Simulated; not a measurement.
# The cost of calculations on C7H5FO

C7H5FO (SMILES C=C1C(F)=CC=C1C=O) has 14 atoms, and is taken here as neutral and with spin multiplicity 1. A run at the CCSD(T)/def2-SVP level (151 basis functions) needed 53 s, on 4 threads of an Arm Neoverse V1. Every run below took under a minute.

Neighbour distances: C–F 1.32 Å, C–O 1.21 Å, C–C 1.34 to 1.47 Å, C–H 1.09 to 1.12 Å. Single points, computed with an electronic-structure code. Each one ran with 4 threads of an Arm Neoverse V1.

| Method | Basis | Energy (hartree) | Correlation energy (hartree) | Wall time | Notes |
| --- | --- | --- | --- | --- | --- |
| MP2 | def2-TZVPP (349 functions) | −443.95517 | −1.55766 | 14 s | 9 frozen orbitals |
| CCSD(T) | def2-SVP (151 functions) | −443.24019 | −1.35331 | 53 s | 9 frozen orbitals |

No cost ratio is given, since the runs differ in settings.

Another geometry was used too. Neighbour distances: C–F 1.33 Å, C–O 1.21 Å, C–C 1.34 to 1.47 Å, C–H 1.07 to 1.11 Å. Single point, run with an electronic-structure code. Settings: def2-SVP (151 functions); no search from other starts. r²SCAN-D4 took 2.3 s on 4 threads of an Arm Neoverse V1. Result: energy −444.19228 hartree.

The CCSD(T)/def2-SVP run was launched with `dft run input.yaml --threads 4 --pin off --max-ram 7830MiB --events-out events.jsonl --progress --plain --runs-dir runs`.

Times are wall-clock times, each measured once on a host shared with other jobs, which makes it rough. The times of the program are those of a development build of December 2026. Unless noted, its times include a search for a lower state from other starts. The results hold for the settings shown, and need not be converged.
